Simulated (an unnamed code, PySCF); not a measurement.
# What r²SCAN and CCSD(T) cost for C5H5FN2

C5H5FN2 (SMILES Cc1nccnc1F) has 13 atoms, and is taken here as neutral and with spin multiplicity 1. A run at the CCSD(T)/def2-SVP level (137 basis functions) took 31 s in the unnamed code, on 4 threads of an Arm Neoverse V1.

Neighbour distances: C–F 1.34 Å, C–N 1.31 to 1.34 Å, C–C 1.39 to 1.50 Å, C–H 1.09 to 1.10 Å. Single points, run with the unnamed code. Each one ran with 4 threads of an Arm Neoverse V1.

| Method | Basis | Energy (hartree) | Correlation energy (hartree) | Wall time | Notes |
| --- | --- | --- | --- | --- | --- |
| MP2 | def2-TZVPP (318 functions) | −402.16478 | −1.43215 | 8.7 s | 8 frozen orbitals |
| CCSD(T) | def2-SVP (137 functions) | −401.50836 | −1.23769 | 31 s | 8 frozen orbitals |

No ratio is drawn from the two times, since the runs differ in settings.

Another geometry was used too. Neighbour distances: C–F 1.34 Å, C–N 1.31 to 1.33 Å, C–C 1.38 to 1.49 Å, C–H 1.08 to 1.09 Å. NMR calculation with field gradients, computed with PySCF 2.14.0 (with in-house routines). Settings: pcSseg-1 (161 functions); density fitting; PBE0. Result: mean C shielding 60.3 ppm, mean H shielding 26.65 ppm, HOMO–LUMO gap 6.19 eV.

Neighbour distances: C–F 1.34 Å, C–N 1.31 to 1.33 Å, C–C 1.38 to 1.49 Å, C–H 1.08 to 1.09 Å. Single point, run with the unnamed code. Settings: def2-SVP (137 functions); no search from other starts. r²SCAN-D4 took 1.9 s on 4 threads of an Arm Neoverse V1. Result: energy −402.37011 hartree.

The CCSD(T)/def2-SVP run was launched with `dft run input.yaml --threads 4 --pin off --max-ram 7830MiB --events-out events.jsonl --progress --plain --runs-dir runs`.

Each time is the wall time of a single run on a shared host, where other jobs can slow it. The unnamed code was a development build of December 2026, and later builds may differ in speed. Unless noted, its times include a search for a lower state from other starts. Results belong to these settings; their convergence is not shown here.
